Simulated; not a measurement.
# Timings for AlBH3SOCl: LDA, CCSD(T) and more

AlBH3SOCl (SMILES SB[O][AlH][Cl]) has 8 atoms, and is taken here as neutral and with spin multiplicity 1. A run at the CCSD(T)/def2-TZVPP level (230 basis functions) needed 2.9 min, on 2 threads of an Arm Neoverse V1.

Neighbour distances include: Al–Cl 2.08 Å, B–S 1.81 Å, Al–O 1.67 Å, B–O 1.34 Å. Single points, computed with an electronic-structure code. Hardware for each run: 2 threads of an Arm Neoverse V1.

| Method | Basis | Energy (hartree) | Correlation energy (hartree) | HOMO–LUMO gap (eV) | Dipole (D) | Wall time | Notes |
| --- | --- | --- | --- | --- | --- | --- | --- |
| LDA | def2-TZVPP (230 functions) | −1198.23080 | – | 4.69 | – | 3.2 s |  |
| BLYP-D4 | def2-TZVPP (230 functions) | −1202.96339 | – | 4.72 | – | 4.5 s |  |
| B97M-V | def2-TZVPP (230 functions) | −1202.69093 | – | 5.27 | – | 19 s |  |
| r²SCAN-D4 | def2-TZVPP (230 functions) | −1202.84096 | – | 5.43 | 1.09 | 11 s | also forces |
| HSE06-D4 | def2-TZVPP (230 functions) | −1202.43056 | – | 5.99 | – | 8.0 s |  |
| PBE0-D4 | def2-TZVPP (230 functions) | −1202.45724 | – | 6.75 | – | 8.5 s |  |
| r²SCAN0-D4 | def2-TZVPP (230 functions) | −1202.81740 | – | 7.17 | – | 14 s |  |
| B2PLYP | def2-TZVPP (230 functions) | −1202.53314 | – | – | – | 11 s | 17 frozen orbitals |
| MP2 | def2-QZVPP (414 functions) | −1201.40333 | −0.83217 | – | – | 34 s | 17 frozen orbitals |
| RPA@PBE | def2-TZVPP (230 functions) | −1201.74791 | −1.27491 | – | – | 7.5 s | 17 frozen orbitals |
| CCSD(T) | def2-TZVPP (230 functions) | −1201.38279 | −0.84782 | – | – | 2.9 min | 17 frozen orbitals |

On like hardware and at like settings, B2PLYP/def2-TZVPP took about 3.4 times as long as LDA/def2-TZVPP, RPA@PBE/def2-TZVPP about 2.3 times and CCSD(T)/def2-TZVPP about 54 times. No ratio to LDA/def2-TZVPP is drawn for r²SCAN-D4/def2-TZVPP or MP2/def2-QZVPP, since the runs differ in settings.

The CCSD(T)/def2-TZVPP run was launched with `dft run in.yaml --threads 2 --pin off --events-out ev --progress --plain --max-ram 4352MiB`.

Times are wall-clock times, each measured once on a host shared with other jobs, which makes it rough. The program was a development build of December 2026, and later builds may differ in speed. Unless noted, its times include a search for a lower state from other starts. Results belong to these settings; their convergence is not shown here.
